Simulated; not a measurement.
# CH3LiTe at 6 levels of theory: results, times and hardware

CH3LiTe has 6 atoms, and is taken here as neutral and with spin multiplicity 1. A run at the CCSD(T)/def2-TZVPP level (142 basis functions) finished in 27 s, on 2 threads of an Arm Neoverse V2. Every run below took under a minute.

Neighbour distances include: C–Te 2.20 Å, Li–Te 2.68 Å, Li–C 1.94 Å, Te–H 1.67 Å. Single points, run with an electronic-structure code. Settings: def2-TZVPP (142 functions); core potential. Each run used 2 threads of an Arm Neoverse V2.

| Method | Energy (hartree) | Correlation energy (hartree) | HOMO–LUMO gap (eV) | Wall time | Notes |
| --- | --- | --- | --- | --- | --- |
| PBE-D4 | −315.35981 | – | – | 1.6 s |  |
| r²SCAN-D4 | −315.51833 | – | – | 3.2 s |  |
| B3LYP-D4 | −315.55198 | – | – | 2.0 s |  |
| PBE0-D4 | −315.38709 | – | 4.10 | 1.9 s |  |
| ωB97M-V | −315.37885 | – | – | 7.0 s |  |
| CCSD(T) | −314.75769 | −0.71133 | – | 27 s | 5 frozen orbitals |

At the same numerical settings on the same kind of machine, r²SCAN-D4 took about 2.1 times as long as PBE-D4, ωB97M-V about 4.5 times and CCSD(T) about 17 times.

The CCSD(T) run was launched with `dft run in.yaml --threads 2 --pin off --events-out ev --progress --plain --max-ram 4352MiB`.

Each time is the wall time of a single run on a host shared with other jobs, which makes it rough. The times of the program are those of a development build of December 2026. Unless noted, its times include a search for a lower state from other starts. The results hold for the settings shown, and need not be converged.
